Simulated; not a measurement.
# What PBE and CCSD(T) cost for BAsH2

BAsH2 has 4 atoms, and is taken here with a charge of +1 and with spin multiplicity 4, which need not be its ground state. A run at the CCSD(T)/def2-QZVPP level (206 basis functions) took 13 min, on 1 thread of an Arm Neoverse V2.

Neighbour distances: B–As 1.99 Å, As–H 1.53 Å, B–H 1.19 Å. Single points, run with an electronic-structure code.

| Method | Basis | Energy (hartree) | Correlation energy (hartree) | Wall time | Hardware | Notes |
| --- | --- | --- | --- | --- | --- | --- |
| BLYP | def2-QZVPP (206 functions) | −2261.51442 | – | 9.5 s | 1 thread, Arm Neoverse V2 | unrestricted |
| PBE | def2-QZVPP (206 functions) | −2261.09402 | – | 8.0 s | 1 thread, Arm Neoverse V2 | unrestricted |
| B97M-V | def2-QZVPP (206 functions) | −2261.06747 | – | 28 s | 1 thread, Arm Neoverse V2 | unrestricted |
| r²SCAN | def2-QZVPP (206 functions) | −2261.44882 | – | 19 s | 1 thread, Arm Neoverse V2 | unrestricted |
| HF | def2-QZVPP (206 functions) | −2259.67044 | – | 6.5 s | 1 thread, Arm Neoverse V2 | unrestricted |
| B3LYP | def2-QZVPP (206 functions) | −2261.51974 | – | 12 s | 1 thread, Arm Neoverse V2 | unrestricted |
| PBE0 | def2-QZVPP (206 functions) | −2261.16378 | – | 11 s | 1 thread, Arm Neoverse V2 | unrestricted |
| ωB97M-V | def2-QZVPP (206 functions) | −2261.32293 | – | 30 s | 1 thread, Arm Neoverse V2 | unrestricted |
| B2PLYP | def2-QZVPP (206 functions) | −2261.03156 | – | 18 s | 1 thread, Arm Neoverse V2 | 15 frozen orbitals; unrestricted |
| CCSD(T) | def2-TZVPP (107 functions) | −2259.81549 | −0.19529 | 8.0 s | 1 × NVIDIA H100 + 2 threads, AMD EPYC 7R13 (Zen 3) | 15 frozen orbitals; restricted open-shell |
| CCSD(T) | def2-QZVPP (206 functions) | −2259.87123 | −0.20481 | 13 min | 1 thread, Arm Neoverse V2 | 15 frozen orbitals; restricted open-shell |

No ratio to PBE/def2-QZVPP is drawn for the higher levels, because of different hardware or settings or searches for a lower state.

The CCSD(T)/def2-QZVPP run was launched with `dft run in.yaml --threads 1 --pin off --events-out ev --progress --plain --max-ram 2393MiB`.

Times are wall-clock times, each measured once on a shared host, where other jobs can slow it. Other jobs may have used the GPU too. The times of the program are those of a development build of December 2026. Unless noted, its times include a search for a lower state from other starts. The results hold for the settings shown, and need not be converged.
